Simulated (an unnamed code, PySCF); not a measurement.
# C3H8GeSi at 4 levels of theory: results, times and hardware

C3H8GeSi (SMILES C[SiH2]C#[C][GeH3]) has 13 atoms, and is taken here as neutral and with spin multiplicity 1. A run at the CCSD(T)/def2-SVP level (132 basis functions) finished in 16 s in the unnamed code, on 4 threads of an Arm Neoverse V1.

Neighbour distances include: Ge–C 1.90 Å, Si–C 1.84 to 1.87 Å, C–C 1.22 Å, Ge–H 1.54 Å. Single points, computed with the unnamed code. Hardware for each run: 4 threads of an Arm Neoverse V1.

| Method | Basis | Energy (hartree) | Correlation energy (hartree) | Wall time | Notes |
| --- | --- | --- | --- | --- | --- |
| MP2 | def2-TZVPP (295 functions) | −2483.44221 | −0.86313 | 6.3 s | 17 frozen orbitals |
| CCSD(T) | def2-SVP (132 functions) | −2482.88405 | −0.80438 | 16 s | 17 frozen orbitals |

No cost ratio is given, since the runs differ in settings.

Another geometry was used too. Neighbour distances include: Ge–C 1.89 Å, Si–C 1.85 to 1.90 Å, C–C 1.21 Å, Ge–H 1.49 Å. TDDFT calculation with polarisability, run with PySCF 2.14.0 (with in-house routines). Settings: def2-SVPD (186 functions); density fitting; PBE0 (6 singlets and 2 triplets). Result: lowest singlet excitation 5.76 eV, HOMO–LUMO gap 7.62 eV.

Neighbour distances include: Ge–C 1.89 Å, Si–C 1.85 to 1.90 Å, C–C 1.21 Å, Ge–H 1.49 Å. Single point, computed with the unnamed code. Settings: def2-SVP (132 functions); no search from other starts. r²SCAN-D4 took 1.4 s on 4 threads of an Arm Neoverse V1. Result: energy −2485.02368 hartree.

The CCSD(T)/def2-SVP run was launched with `dft run input.yaml --threads 4 --pin off --max-ram 7830MiB --events-out events.jsonl --progress --plain --runs-dir runs`.

Each time is the wall time of a single run on a shared host, where other jobs can slow it. The unnamed code was a development build of December 2026, and later builds may differ in speed. Unless noted, its times include a search for a lower state from other starts. The results hold for the settings shown, and need not be converged.
